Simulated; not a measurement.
# How long does CCSD(T) take for CH5BS2?

CH5BS2 has 9 atoms, and is taken here as neutral and with spin multiplicity 1. A run at the CCSD(T)/def2-TZVPP level (216 basis functions) finished in 43 s, on 2 threads of an Intel Xeon 6975P-C (Granite Rapids).

Neighbour distances include: S–S 2.05 Å, B–S 1.90 to 2.02 Å, B–C 1.58 Å, S–H 1.35 Å. Single points, computed with an electronic-structure code. Each one ran with 2 threads of an Intel Xeon 6975P-C (Granite Rapids).

| Method | Basis | Energy (hartree) | Correlation energy (hartree) | HOMO–LUMO gap (eV) | Dipole (D) | Wall time | Notes |
| --- | --- | --- | --- | --- | --- | --- | --- |
| LDA | def2-TZVPP (216 functions) | −859.00144 | – | 3.25 | – | 1.8 s |  |
| BLYP-D4 | def2-TZVPP (216 functions) | −862.38376 | – | 3.33 | – | 2.6 s |  |
| B97M-V | def2-TZVPP (216 functions) | −862.22692 | – | 3.96 | – | 8.0 s |  |
| r²SCAN-D4 | def2-TZVPP (216 functions) | −862.32111 | – | 3.79 | 1.87 | 6.0 s | also forces |
| HSE06-D4 | def2-TZVPP (216 functions) | −862.04043 | – | 4.78 | – | 4.0 s |  |
| LC-ωPBE | def2-TZVPP (216 functions) | −862.14049 | – | 10.62 | – | 3.6 s |  |
| PBE0-D4 | def2-TZVPP (216 functions) | −862.06017 | – | 5.57 | – | 3.2 s |  |
| PBE-QIDH | def2-TZVPP (216 functions) | −861.87176 | – | – | – | 7.5 s | 12 frozen orbitals |
| MP2 | def2-QZVPP (404 functions) | −861.30170 | −0.69849 | – | – | 26 s | 12 frozen orbitals |
| RPA@PBE | def2-TZVPP (216 functions) | −861.63872 | −1.10788 | – | – | 6.5 s | 12 frozen orbitals |
| CCSD(T) | def2-TZVPP (216 functions) | −861.30861 | −0.73085 | – | – | 43 s | 12 frozen orbitals |

With matching settings and hardware, PBE-QIDH/def2-TZVPP took about 4.3 times as long as LDA/def2-TZVPP, RPA@PBE/def2-TZVPP about 3.7 times and CCSD(T)/def2-TZVPP about 24 times. No ratio to LDA/def2-TZVPP is drawn for r²SCAN-D4/def2-TZVPP or MP2/def2-QZVPP, since the runs differ in settings.

The CCSD(T)/def2-TZVPP run was launched with `dft run in.yaml --threads 2 --pin off --events-out ev --progress --plain --max-ram 4352MiB`.

Times are wall-clock times, each measured once on a host shared with other jobs, which makes it rough. The times of the program are those of a development build of December 2026. Unless noted, its times include a search for a lower state from other starts. Results belong to these settings; their convergence is not shown here.
